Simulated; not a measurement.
CH7ClSiSn at 2 levels of theory: results, times and hardware

CH7ClSiSn has 11 atoms, and is taken here as neutral and with spin multiplicity 1. A run at the r²SCAN-D4/def2-SVP level (111 basis functions) finished in 1.3 s, on 2 threads of an Intel Xeon 6975P-C (Granite Rapids). Every run below took under ten seconds.

Neighbour distances include: Sn–Cl 2.58 Å, Sn–Si 2.59 Å, Si–Cl 2.36 Å, Si–C 1.91 Å. No bond of normal length joins CH5ClSiSn, H and H, which come within 0.80 Å. Single points, run with an electronic-structure code. Each one ran with 2 threads of an Intel Xeon 6975P-C (Granite Rapids).

Method     Basis                     Energy (hartree)  HOMO–LUMO gap (eV)  Wall time  Notes
r²SCAN-D4  def2-SVP (111 functions)  −1006.03359       3.67                1.3 s      no search from other starts; core potential
HF         STO-3G (57 functions)     −6744.93767       –                   0.42 s

No cost ratio is given, since the runs differ in settings.

The r²SCAN-D4/def2-SVP run was launched with:
    dft run input.yaml --threads 2 --pin off --max-ram 4350MiB --events-out events.jsonl --progress --plain --runs-dir runs

Times are wall-clock times, each measured once on a shared host, where other jobs can slow it. The program was a development build of December 2026, and later builds may differ in speed. Unless noted, its times include a search for a lower state from other starts. The results hold for the settings shown, and need not be converged.
